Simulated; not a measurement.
How long does r²SCAN take for C4H5B2F?

C4H5B2F (SMILES BC1=CC(F)=CB1) has 12 atoms, and is taken here as neutral and with spin multiplicity 1. A run at the r²SCAN-D4/def2-SVP level (123 basis functions) needed 1.2 s, on 2 threads of an Intel Xeon 6975P-C (Granite Rapids). Every run below took under ten seconds.

Neighbour distances include: C–F 1.34 Å, C–C 1.34 to 1.47 Å, B–C 1.54 to 1.60 Å, C–H 1.08 Å. Single points, computed with an electronic-structure code. Each one ran with 2 threads of an Intel Xeon 6975P-C (Granite Rapids).

Method     Basis                     Energy (hartree)  HOMO–LUMO gap (eV)  Wall time  Notes
r²SCAN-D4  def2-SVP (123 functions)  −304.48872        2.04                1.2 s      no search from other starts
HF         STO-3G (40 functions)     −299.23672        –                   0.16 s

No cost ratio is given, since the runs differ in settings.

The r²SCAN-D4/def2-SVP run was launched with:
    dft run input.yaml --threads 2 --pin off --max-ram 5220MiB --events-out events.jsonl --progress --plain --runs-dir runs

Each time is the wall time of a single run on a host shared with other jobs, which makes it rough. The program was a development build of December 2026, and later builds may differ in speed. Unless noted, its times include a search for a lower state from other starts. Results belong to these settings; their convergence is not shown here.
